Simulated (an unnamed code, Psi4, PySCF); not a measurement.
What PBE and CCSD(T) cost for VF5

VF5 (SMILES [F][V]([F])([F])([F])[F]) has 6 atoms, and is taken here as neutral and with spin multiplicity 1. A run at the CCSD(T)/def2-TZVPP level (219 basis functions) needed 3.6 min in the unnamed code, on 4 threads of an Arm Neoverse V2.

Neighbour distances: V–F 1.70 to 1.73 Å. Single points, run with the unnamed code. Each one ran with 4 threads of an Arm Neoverse V2.

Method      Basis                       Energy (hartree)  Correlation energy (hartree)  HOMO–LUMO gap (eV)  Wall time  Notes
LDA         def2-TZVPP (219 functions)  −1438.42677       –                             3.88                1.1 s
revPBE-D4   def2-TZVPP (219 functions)  −1443.43336       –                             3.92                2.0 s
B97M-V      def2-TZVPP (219 functions)  −1443.25579       –                             4.36                6.0 s
r²SCAN-D4   def2-TZVPP (219 functions)  −1443.46366       –                             4.26                3.7 s      also forces
HSE06-D4    def2-TZVPP (219 functions)  −1442.92613       –                             5.80                2.6 s
PBE0-D4     def2-TZVPP (219 functions)  −1442.95361       –                             6.60                2.5 s
r²SCANh-D4  def2-TZVPP (219 functions)  −1443.39520       –                             5.29                4.2 s
B2PLYP      def2-TZVPP (219 functions)  −1443.23439       –                             –                   5.5 s      10 frozen orbitals
MP2         def2-QZVPP (378 functions)  −1442.41051       −2.03572                      –                   11 s       10 frozen orbitals
RPA@PBE     def2-TZVPP (219 functions)  −1442.91579       −2.75583                      –                   5.5 s      10 frozen orbitals
CCSD(T)     def2-TZVPP (219 functions)  −1442.24213       −1.90914                      –                   3.6 min    10 frozen orbitals

At the same numerical settings on the same kind of machine, B2PLYP/def2-TZVPP took about 5.0 times as long as LDA/def2-TZVPP, RPA@PBE/def2-TZVPP about 5.0 times and CCSD(T)/def2-TZVPP about 200 times. No ratio to LDA/def2-TZVPP is drawn for r²SCAN-D4/def2-TZVPP or MP2/def2-QZVPP, since the runs differ in settings.

Another geometry was used too. Neighbour distances: V–F 1.64 to 1.65 Å. Single points, run with PySCF 2.14.0.

Method    Basis                         Energy (hartree)  HOMO–LUMO gap (eV)  Dipole (D)  Hardware                                             Notes
TPSSh     cc-pVDZ (113 functions)       −1443.46040       5.62                0.01        1 thread, Intel Xeon Platinum 8259CL (Cascade Lake)
G₀W₀@PBE  ANO-RCC-VDZP (104 functions)  –                 10.97               –           1 thread, Arm Neoverse V1                            sfX2C

The GW gap is that between quasiparticle levels.

Neighbour distances: V–F 1.70 to 1.73 Å. Single points, computed with Psi4 1.11. Settings: 6-31G* (104 functions).

Method  Energy (hartree)  Correlation energy (hartree)  HOMO–LUMO gap (eV)  Hardware                                             Notes
SVWN5   −1438.10367       –                             3.81                1 thread, AMD EPYC 7R43 (Zen 3)                      also forces
M06-L   −1443.28065       –                             4.11                1 thread, AMD EPYC 7R43 (Zen 3)                      also forces
HF      −1440.00086       –                             15.43               1 thread, AMD EPYC 7R43 (Zen 3)                      also forces
HSE06   −1442.69685       –                             5.62                1 thread, AMD EPYC 7R43 (Zen 3)                      also forces
B2PLYP  −1442.74361       –                             –                   1 thread, Intel Xeon Platinum 8259CL (Cascade Lake)  10 frozen orbitals; density fitting for correlation
MP2     −1441.35842       −1.35756                      –                   1 thread, AMD EPYC 7R43 (Zen 3)                      10 frozen orbitals
MP3     −1441.22067       −1.21981                      –                   1 thread, AMD EPYC 7R43 (Zen 3)                      10 frozen orbitals
CCSD    −1441.28470       −1.28385                      –                   1 thread, AMD EPYC 7R43 (Zen 3)                      10 frozen orbitals

MP2 gives 106 % of the correlation energy of CCSD.

Neighbour distances at the start: V–F 1.71 to 1.75 Å. Geometry optimisations, computed with the unnamed code.

Method     Basis                       Energy (hartree)  Wall time  Hardware
PBE-D4     def2-SVP (101 functions)    −1442.25704       4.8 s      4 threads, Arm Neoverse V1
r²SCAN-D4  def2-TZVPP (219 functions)  −1443.46424       25 s       4 threads, Intel Xeon at 2.5 GHz (Skylake/Cascade Lake)
B3LYP-D4   def2-TZVPP (219 functions)  −1443.67104       30 s       4 threads, Intel Xeon at 2.5 GHz (Skylake/Cascade Lake)

No ratio to PBE-D4/def2-SVP is drawn for r²SCAN-D4/def2-TZVPP or B3LYP-D4/def2-TZVPP, since the runs differ in hardware and settings.

The CCSD(T)/def2-TZVPP run was launched with:
    dft run in.yaml --threads 4 --pin off --events-out ev --progress --plain --max-ram 10444MiB

Each time is the wall time of a single run on a shared host, where other jobs can slow it. The unnamed code was a development build of December 2026, and later builds may differ in speed. Unless noted, its times include a search for a lower state from other starts. The results hold for the settings shown, and need not be converged.
